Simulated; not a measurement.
# What PBE and PBE0 cost for Al6

Al6 has 6 atoms, and is taken here with a charge of +1 and with spin multiplicity 2. A run at the PBE0-D4/def2-TZVP level (222 basis functions) needed 33 s, on 4 threads of an Arm Neoverse V2. Every run below took under a minute.

Neighbour distances: Al–Al 2.60 to 2.82 Å. Single points, run with an electronic-structure code. Settings: def2-TZVP (222 functions); unrestricted; no search from other starts. Each one ran with 4 threads of an Arm Neoverse V2.

| Method | Energy (hartree) | Wall time | Notes |
| --- | --- | --- | --- |
| BLYP-D4 | −1454.40258 | 13 s | started from an earlier run |
| PBE-D4 | −1453.58168 | 14 s | started from an earlier run |
| PBE0-D4 | −1453.68415 | 33 s |  |

No ratio to PBE-D4 is drawn for PBE0-D4, since the runs differ in settings.

The PBE0-D4 run was launched with `dft run in.yaml --threads 4 --pin off --events-out ev --progress --plain --max-ram 4787MiB`.

Times are wall-clock times, each measured once on a shared host, where other jobs can slow it. The program was a development build of December 2026, and later builds may differ in speed. The results hold for the settings shown, and need not be converged.
